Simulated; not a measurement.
# How long does CCSD(T) take for Si2H8O2F2?

Si2H8O2F2 has 14 atoms, and is taken here as neutral and with spin multiplicity 1. A run at the CCSD(T)/def2-TZVPP level (320 basis functions) finished in 6.5 s, on one NVIDIA H100 GPU and 4 threads of an AMD EPYC 7R13 (Zen 3). Every run below took under ten seconds.

Neighbour distances: Si–F 1.58 Å, Si–O 1.62 Å, Si–H 1.46 to 1.50 Å, O–H 0.96 Å. No bond of normal length joins SiH2OF2, SiH4 and H2O, which come within 1.96 Å. The geometry need not be a minimum. Single points, computed with an electronic-structure code.

| Method | Basis | Energy (hartree) | Correlation energy (hartree) | HOMO–LUMO gap (eV) | Wall time | Hardware | Notes |
| --- | --- | --- | --- | --- | --- | --- | --- |
| BLYP-D4 | def2-TZVPP (320 functions) | −934.25298 | – | – | 1.7 s | 1 × NVIDIA H100 + 4 threads, AMD EPYC 7R13 (Zen 3) |  |
| PBE-D4 | def2-TZVPP (320 functions) | −933.62982 | – | – | 1.7 s | 1 × NVIDIA H100 + 4 threads, AMD EPYC 7R13 (Zen 3) |  |
| B97M-V | def2-TZVPP (320 functions) | −934.02222 | – | – | 2.8 s | 1 × NVIDIA H100 + 4 threads, AMD EPYC 7R13 (Zen 3) |  |
| r²SCAN-D4 | def2-TZVPP (320 functions) | −934.08239 | – | – | 2.0 s | 1 × NVIDIA H100 + 4 threads, AMD EPYC 7R13 (Zen 3) |  |
| HF | STO-3G (46 functions) | −919.61400 | – | – | 0.15 s | 4 threads, AMD EPYC 7R13 (Zen 3) |  |
| B3LYP-D4 | def2-TZVPP (320 functions) | −934.36101 | – | – | 2.0 s | 1 × NVIDIA H100 + 4 threads, AMD EPYC 7R13 (Zen 3) |  |
| PBE0-D4 | def2-TZVPP (320 functions) | −933.69285 | – | 8.90 | 2.2 s | 1 × NVIDIA H100 + 4 threads, AMD EPYC 7R13 (Zen 3) |  |
| ωB97M-V | def2-TZVPP (320 functions) | −934.13916 | – | – | 2.4 s | 1 × NVIDIA H100 + 4 threads, AMD EPYC 7R13 (Zen 3) |  |
| B2PLYP | def2-TZVPP (320 functions) | −933.85042 | – | – | 2.2 s | 1 × NVIDIA H100 + 4 threads, AMD EPYC 7R13 (Zen 3) | 14 frozen orbitals |
| MP2 | def2-QZVPP (608 functions) | −932.91824 | −1.37822 | – | 3.5 s | 1 × NVIDIA H100 + 4 threads, AMD EPYC 7R13 (Zen 3) | 14 frozen orbitals |
| RPA@PBE | def2-TZVPP (320 functions) | −933.44729 | −2.02646 | – | 2.6 s | 1 × NVIDIA H100 + 4 threads, AMD EPYC 7R13 (Zen 3) | 14 frozen orbitals |
| CCSD(T) | def2-TZVPP (320 functions) | −932.85403 | −1.35067 | – | 6.5 s | 1 × NVIDIA H100 + 4 threads, AMD EPYC 7R13 (Zen 3) | 14 frozen orbitals |

No ratio to PBE-D4/def2-TZVPP is drawn for the higher levels, because of different settings or a GPU on a shared host.

The CCSD(T)/def2-TZVPP run was launched with `dft run in.yaml --threads 4 --pin off --events-out ev --progress --plain --max-ram 41984MiB --backend cuda --devices 0, --max-vram 37GiB`.

Times are wall-clock times, each measured once on a shared host, where other jobs can slow it. Other jobs may have used the GPU too. The program was a development build of December 2026, and later builds may differ in speed. Unless noted, its times include a search for a lower state from other starts. Results belong to these settings; their convergence is not shown here.
